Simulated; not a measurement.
The cost of calculations on C2H4N2

C2H4N2 (SMILES NC1=CN1) has 8 atoms, and is taken here as neutral and with spin multiplicity 1. A run at the CCSD(T)/def2-TZVPP level (180 basis functions) finished in 47 s, on 2 threads of an Arm Neoverse V1. Every run below took under a minute.

Neighbour distances: C–N 1.33 to 1.57 Å, C–C 1.29 Å, N–H 1.01 to 1.02 Å, C–H 1.07 Å. Single points, run with an electronic-structure code. Hardware for each run: 2 threads of an Arm Neoverse V1.

Method      Basis                       Energy (hartree)  Correlation energy (hartree)  HOMO–LUMO gap (eV)  Dipole (D)  Wall time  Notes
BLYP-D4     def2-TZVPP (180 functions)  −188.02195        –                             3.73                –           2.1 s
revPBE-D4   def2-TZVPP (180 functions)  −188.04223        –                             3.79                –           2.1 s
B97M-V      def2-TZVPP (180 functions)  −188.05469        –                             4.32                –           8.0 s
r²SCAN-D4   def2-TZVPP (180 functions)  −187.96479        –                             4.23                3.03        4.2 s      also forces
HSE06-D4    def2-TZVPP (180 functions)  −187.84565        –                             5.17                –           2.7 s
PBE0        def2-TZVPP (180 functions)  −187.85225        –                             –                   –           2.2 s
r²SCAN0-D4  def2-TZVPP (180 functions)  −187.93674        –                             6.28                –           4.0 s
PBE-QIDH    def2-TZVPP (180 functions)  −187.81631        –                             –                   –           4.1 s      4 frozen orbitals
MP2         def2-QZVPP (348 functions)  −187.68970        −0.78247                      –                   –           21 s       4 frozen orbitals
RPA@PBE     def2-TZVPP (180 functions)  −188.01102        −1.15202                      –                   –           3.9 s      4 frozen orbitals
CCSD(T)     def2-TZVPP (180 functions)  −187.68318        −0.78474                      –                   –           47 s       4 frozen orbitals

With matching settings and hardware, PBE-QIDH/def2-TZVPP took about 2.0 times as long as BLYP-D4/def2-TZVPP, RPA@PBE/def2-TZVPP about 1.9 times and CCSD(T)/def2-TZVPP about 23 times. No ratio to BLYP-D4/def2-TZVPP is drawn for r²SCAN-D4/def2-TZVPP or MP2/def2-QZVPP, since the runs differ in settings.

The CCSD(T)/def2-TZVPP run was launched with:
    dft run in.yaml --threads 2 --pin off --events-out ev --progress --plain --max-ram 4352MiB

Times are wall-clock times, each measured once on a host shared with other jobs, which makes it rough. The times of the program are those of a development build of December 2026. Unless noted, its times include a search for a lower state from other starts. The results hold for the settings shown, and need not be converged.
